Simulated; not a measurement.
# How long does B3LYP take for C2H9FOSi2?

C2H9FOSi2 has 15 atoms, and is taken here as neutral and with spin multiplicity 1. A geometry optimisation at the B3LYP/STO-3G level (47 basis functions) took 1.7 min, on 1 thread of an Arm Neoverse V1. Every run below took under five minutes.

Neighbour distances at the start include: Si–F 1.59 Å, Si–O 1.68 Å, Si–C 1.87 Å, Si–H 1.46 Å. Geometry optimisations, computed with an electronic-structure code.
- HF (6-31G, 80 functions): 58 s on 1 thread of an Arm Neoverse V2; energy −833.11003 hartree, dipole 2.76 D
- B3LYP (STO-3G, 47 functions): 1.7 min on 1 thread of an Arm Neoverse V1; energy −825.62662 hartree, dipole 1.30 D

No ratio is drawn from the two times, since the runs differ in hardware and settings.

The B3LYP/STO-3G run was launched with `dft run input.yaml --threads 1 --pin off --max-ram 2048MiB --backend cpu --events-out ev --progress --plain --runs-dir out`.

Times are wall-clock times, each measured once on a host shared with other jobs, which makes it rough. The times of the program are those of a development build of December 2026. Unless noted, its times include a search for a lower state from other starts. Results belong to these settings; their convergence is not shown here.
